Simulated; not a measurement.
# W7Mo at 2 levels of theory: results, times and hardware

The system is a crystal of composition W7Mo. A run at the r²SCAN level (8 atoms, 12×12×2 k mesh) took 1.8 min, on 1 thread of an AMD EPYC 7R43 (Zen 3).

Cell: 8 atoms, space group Cmmm, edges of 2.753, 2.753 and 18.005 Å, angles of 90°, 90° and 109.3°, 16.09 Å³ per atom. Single points with forces and stress, computed with an electronic-structure code. Settings: no spin polarisation. Hardware for each run: 1 thread of an AMD EPYC 7R43 (Zen 3).
- PBE (plane waves to 420 eV with PAW; 8×8×2 mesh): 31 s; no gap, pressure 0.1 GPa, largest force 0.023 eV/Å
- r²SCAN (plane waves to 500 eV with PAW; 12×12×2 mesh): 1.8 min; no gap, pressure −4.1 GPa, largest force 0.043 eV/Å

No ratio is drawn from the two times, since the runs differ in settings.

The r²SCAN run was launched with `dft run input.yaml --threads 1 --pin off --max-ram 2560MiB --backend cpu --events-out ev --progress --plain --runs-dir out`.

Times are wall-clock times, each measured once on a shared host, where other jobs can slow it. The times of the program are those of a development build of December 2026. The results hold for the settings shown, and need not be converged.
